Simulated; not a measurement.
BNH3O2Cl at 2 levels of theory: results, times and hardware

BNH3O2Cl (SMILES [O-]B(Cl)[NH2+]O) has 8 atoms, and is taken here as neutral and with spin multiplicity 1. A run at the r²SCAN-D4/def2-SVP level (89 basis functions) finished in 1.1 s, on 1 thread of an Intel Xeon 6975P-C (Granite Rapids). Every run below took under ten seconds.

Neighbour distances include: B–Cl 1.70 Å, N–O 1.40 Å, B–O 1.22 Å, B–N 1.94 Å. Single points, computed with an electronic-structure code. Hardware for each run: 1 thread of an Intel Xeon 6975P-C (Granite Rapids).

Method     Basis                    Energy (hartree)  HOMO–LUMO gap (eV)  Wall time  Notes
r²SCAN-D4  def2-SVP (89 functions)  −691.62545        7.67                1.1 s      no search from other starts
HF         STO-3G (32 functions)    −682.15273        –                   0.14 s

No cost ratio is given, since the runs differ in settings.

The r²SCAN-D4/def2-SVP run was launched with:
    dft run input.yaml --threads 1 --pin off --max-ram 2610MiB --events-out events.jsonl --progress --plain --runs-dir runs

Each time is the wall time of a single run on a host shared with other jobs, which makes it rough. The times of the program are those of a development build of December 2026. Unless noted, its times include a search for a lower state from other starts. Results belong to these settings; their convergence is not shown here.
